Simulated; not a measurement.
# The cost of calculations on Mo24S46

The system is a supercell of composition Mo24S46 with a charge of +2 per cell. A run at the HSE06 level (70 atoms, 1×1×1 shifted k mesh) finished in 37 s, on one NVIDIA H100 GPU and 4 threads of an AMD EPYC 7R13 (Zen 3), building on an earlier run. Every run below took under a minute.

Cell: 70 atoms, edges of 10.816, 10.816 and 12.083 Å, angles of 90°, 90° and 120°, 17.49 Å³ per atom. Single points with forces, computed with an electronic-structure code. Settings: no spin polarisation. Each run used one NVIDIA H100 GPU and 4 threads of an AMD EPYC 7R13 (Zen 3).

| Method | Basis | k mesh | Gap (eV) | Largest force (eV/Å) | Wall time | Notes |
| --- | --- | --- | --- | --- | --- | --- |
| PBE | PAW (an earlier set), 420 eV | 2×2×2 shifted | 0.06 | 0.177 | 12 s | started from an earlier run; also populations and analysis of states |
| r²SCAN | PAW (an earlier set), 500 eV | 1×1×1 shifted | 0.21 | 0.203 | 5.0 s |  |
| HSE06 | PAW (an earlier set), 420 eV | 1×1×1 shifted | – | 0.558 | 37 s | started from an earlier run; also populations and analysis of states |

No ratio to PBE is drawn for r²SCAN or HSE06, since the runs differ in settings. At one k point in this cell, the results of HSE06 may be off.

Each time is the wall time of a single run on a shared host, where other jobs can slow it. Other jobs may have used the GPU too. The times of the program are those of a development build of December 2026. Gaps lie between the cell's highest filled and lowest empty level on the k mesh. The results hold for the settings shown, and need not be converged.
